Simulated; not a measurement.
# The cost of calculations on GdTe2

The system is a crystal of composition GdTe2. A relaxation of cell and atoms at the r²SCAN level (6 atoms, 8×8×4 k mesh) took 12 min, on 1 thread of an Arm Neoverse V1.

Starting cell: 6 atoms, space group P4/nmm, edges of 4.461, 4.461 and 8.974 Å, angles of 90°, 29.77 Å³ per atom. Relaxations of cell and atoms, run with an electronic-structure code. Further output: populations. Settings: an 8×8×4 k mesh; spin-polarised.

| Method | Basis | Relaxed volume (Å³/atom) | Gap (eV) | Net moment (μB) | Wall time | Hardware |
| --- | --- | --- | --- | --- | --- | --- |
| PBE | PAW, 420 eV | 29.91 | none | 13.84 | 5.7 min | 1 thread, Arm Neoverse V2 |
| r²SCAN | PAW, 500 eV | 29.77 | none | 13.93 | 12 min | 1 thread, Arm Neoverse V1 |

No cost ratio is given, since the runs differ in hardware and settings.

The r²SCAN run was launched with `dft run input.yaml --threads 1 --pin off --max-ram 2560MiB --backend cpu --events-out ev --progress --plain --runs-dir out`.

Each time is the wall time of a single run on a host shared with other jobs, which makes it rough. The program was a development build of December 2026, and later builds may differ in speed. With spin, its times can include a search for a lower state. Some runs may not have reached the lowest state. The results hold for the settings shown, and need not be converged.
